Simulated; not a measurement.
# How long does r²SCAN take for InSi2H3Cl?

InSi2H3Cl (SMILES Cl[SiH2][SiH+][In]) has 7 atoms, and is taken here with a charge of +1 and with spin multiplicity 3, which need not be its ground state. A run at the r²SCAN-D4/def2-SVP level (95 basis functions) took 4.5 s, on 1 thread of an Intel Xeon Platinum 8488C (Sapphire Rapids).

Neighbour distances: In–Si 2.98 Å, Si–Cl 1.99 Å, Si–Si 2.39 Å, Si–H 1.46 to 1.50 Å. Single points, run with an electronic-structure code. Settings: unrestricted. Hardware for each run: 1 thread of an Intel Xeon Platinum 8488C (Sapphire Rapids).
- r²SCAN-D4 (def2-SVP, 95 functions; no search from other starts; core potential): 4.5 s; energy −1230.53031 hartree
- HF (STO-3G, 57 functions): 3.6 s; energy −6710.26109 hartree

No cost ratio is given, since the runs differ in settings.

The r²SCAN-D4/def2-SVP run was launched with `dft run input.yaml --threads 1 --pin off --max-ram 2610MiB --events-out events.jsonl --progress --plain --runs-dir runs`.

Times are wall-clock times, each measured once on a shared host, where other jobs can slow it. The times of the program are those of a development build of December 2026. Unless noted, its times include a search for a lower state from other starts. The results hold for the settings shown, and need not be converged.
